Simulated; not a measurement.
C4H3F4N: results and run times by method

C4H3F4N (SMILES N#CCC(F)C(F)(F)F) has 12 atoms, and is taken here as neutral and with spin multiplicity 1. A run at the CCSD(T)/def2-SVP level (141 basis functions) needed 34 s, on 4 threads of an Arm Neoverse V2.

Neighbour distances: C–F 1.34 to 1.38 Å, C–N 1.17 Å, C–C 1.46 to 1.54 Å, C–H 1.11 Å. Single points, computed with an electronic-structure code. Hardware for each run: 4 threads of an Arm Neoverse V2.

Method   Basis                       Energy (hartree)  Correlation energy (hartree)  Wall time  Notes
MP2      def2-TZVPP (321 functions)  −607.48854        −1.81476                      7.2 s      9 frozen orbitals
CCSD(T)  def2-SVP (141 functions)    −606.42501        −1.48827                      34 s       9 frozen orbitals

No ratio is drawn from the two times, since the runs differ in settings.

Another geometry was used too. Neighbour distances: C–F 1.33 to 1.37 Å, C–N 1.14 Å, C–C 1.45 to 1.54 Å, C–H 1.09 to 1.10 Å. Single point, run with an electronic-structure code. Settings: def2-SVP (141 functions); no search from other starts. r²SCAN-D4 took 1.5 s on 4 threads of an Arm Neoverse V2. Result: energy −607.59192 hartree.

The CCSD(T)/def2-SVP run was launched with:
    dft run input.yaml --threads 4 --pin off --max-ram 7830MiB --events-out events.jsonl --progress --plain --runs-dir runs

Times are wall-clock times, each measured once on a host shared with other jobs, which makes it rough. The program was a development build of December 2026, and later builds may differ in speed. Unless noted, its times include a search for a lower state from other starts. The results hold for the settings shown, and need not be converged.
